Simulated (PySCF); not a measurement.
# The cost of calculations on C6H10O2

C6H10O2 (SMILES CC(=O)C(C)=C(C)O) has 18 atoms, and is taken here as neutral and with spin multiplicity 1. An NMR calculation at the CAM-B3LYP/pcSseg-1 level (186 basis functions) took 29 s in PySCF, on 1 thread of an Intel Xeon 6975P-C (Granite Rapids). Every run below took under a minute.

Neighbour distances: C–O 1.22 to 1.35 Å, C–C 1.36 to 1.52 Å, O–H 0.97 Å, C–H 1.08 to 1.09 Å. NMR calculations, run with PySCF 2.14.0 (with in-house routines). Settings: pcSseg-1 (186 functions); density fitting. Hardware for each run: 1 thread of an Intel Xeon 6975P-C (Granite Rapids).
- OLYP: 47 s; mean C shielding 95.3 ppm, mean H shielding 29.22 ppm, HOMO–LUMO gap 3.47 eV
- CAM-B3LYP: 29 s; mean C shielding 90.5 ppm, mean H shielding 29.28 ppm, HOMO–LUMO gap 8.30 eV

With matching settings and hardware, CAM-B3LYP took about 0.61 times as long as OLYP. A ratio under one can come from fewer iterations or a quieter host.

Times are wall-clock times, each measured once on a host shared with other jobs, which makes it rough. Results belong to these settings; their convergence is not shown here.
